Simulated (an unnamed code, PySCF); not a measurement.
# Timings for C5H3N3: CCSD(T) and more

C5H3N3 (SMILES CC(C#N)(C#N)C#N) has 11 atoms, and is taken here as neutral and with spin multiplicity 1. A run at the CCSD(T)/def2-TZVPP level (290 basis functions) needed 15 s in the unnamed code, on one NVIDIA H100 GPU and 2 threads of an AMD EPYC 7R13 (Zen 3). Every run below took under five minutes.

Neighbour distances: C–N 1.15 Å, C–C 1.47 to 1.55 Å, C–H 1.09 Å. Single points, run with the unnamed code. Hardware for each run: one NVIDIA H100 GPU and 2 threads of an AMD EPYC 7R13 (Zen 3).

| Method | Basis | Energy (hartree) | Correlation energy (hartree) | HOMO–LUMO gap (eV) | Dipole (D) | Wall time | Notes |
| --- | --- | --- | --- | --- | --- | --- | --- |
| BLYP-D4 | def2-TZVPP (290 functions) | −356.57432 | – | 7.02 | – | 6.0 s |  |
| revPBE-D4 | def2-TZVPP (290 functions) | −356.58385 | – | 7.07 | – | 3.5 s |  |
| B97M-V | def2-TZVPP (290 functions) | −356.62591 | – | 7.63 | – | 8.5 s |  |
| r²SCAN-D4 | def2-TZVPP (290 functions) | −356.43984 | – | 7.54 | 3.81 | 11 s | also forces |
| HSE06-D4 | def2-TZVPP (290 functions) | −356.20582 | – | 8.67 | – | 8.5 s |  |
| PBE0-D4 | def2-TZVPP (290 functions) | −356.22497 | – | 9.46 | – | 6.5 s |  |
| ωB97X-V | def2-TZVPP (290 functions) | −356.53734 | – | 14.14 | – | 10 s |  |
| PBE-QIDH | def2-TZVPP (290 functions) | −356.16306 | – | – | – | 10 s | 8 frozen orbitals |
| MP2 | def2-QZVPP (546 functions) | −355.94488 | −1.41904 | – | – | 11 s | 8 frozen orbitals |
| RPA@PBE | def2-TZVPP (290 functions) | −356.48592 | −2.04833 | – | – | 6.0 s | 8 frozen orbitals |
| CCSD(T) | def2-TZVPP (290 functions) | −355.92500 | −1.41300 | – | – | 15 s | 8 frozen orbitals |

No ratio to BLYP-D4/def2-TZVPP is drawn for the higher levels, because of different settings or a GPU on a shared host.

Another geometry was used too. Neighbour distances: C–N 1.14 Å, C–C 1.46 to 1.54 Å, C–H 1.09 Å. Single points, computed with PySCF 2.14.0. Settings: 6-31G* (118 functions). Each run used 1 thread of an Intel Xeon at 2.5 GHz (Skylake/Cascade Lake).

| Method | Energy (hartree) | HOMO–LUMO gap (eV) | Dipole (D) |
| --- | --- | --- | --- |
| PBE | −356.06332 | 7.15 | 3.71 |
| r²SCAN | −356.28794 | 7.66 | 3.86 |
| PBE0 | −356.07790 | 9.65 | 3.84 |

The CCSD(T)/def2-TZVPP run was launched with `dft run in.yaml --threads 2 --pin off --events-out ev --progress --plain --max-ram 32768MiB --backend cuda --devices 0, --max-vram 18GiB`.

Times are wall-clock times, each measured once on a host shared with other jobs, which makes it rough. Other jobs may have used the GPU too. The unnamed code was a development build of December 2026, and later builds may differ in speed. Unless noted, its times include a search for a lower state from other starts. The results hold for the settings shown, and need not be converged.
